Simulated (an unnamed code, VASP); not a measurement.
# Ge: results and run times by method

The system is a crystal of composition Ge. A relaxation of cell and atoms at the r²SCAN level (4 atoms, 8×8×2 k mesh) finished in 2.2 min in the unnamed code, on 1 thread of an Arm Neoverse V2.

Starting cell: 4 atoms, space group Fmmm, edges of 3.279, 3.279 and 9.503 Å, angles of 90°, 90° and 120°, 22.13 Å³ per atom. Relaxation of cell and atoms, run with the unnamed code. Settings: plane waves to 500 eV with PAW; an 8×8×2 k mesh; no spin polarisation. r²SCAN took 2.2 min on 1 thread of an Arm Neoverse V2. Result: relaxed volume 29.54 Å³/atom, no gap.

Another cell: 1 atom, space group I4/mmm, edges of 2.950 Å, angles of 105.1°, 105.1° and 118.6°, 19.37 Å³ per atom. Single point, computed with VASP 6.6.1. Settings: plane waves to 520 eV with PAW (Ge_d); a 24×24×24 k mesh; no spin polarisation; PBE. Result: no gap, pressure 0.0 GPa.

The r²SCAN run was launched with `dft run input.yaml --threads 1 --pin off --max-ram 2560MiB --backend cpu --events-out ev --progress --plain --runs-dir out`.

Each time is the wall time of a single run on a shared host, where other jobs can slow it. The times of the unnamed code are those of a development build of December 2026. Results belong to these settings; their convergence is not shown here.
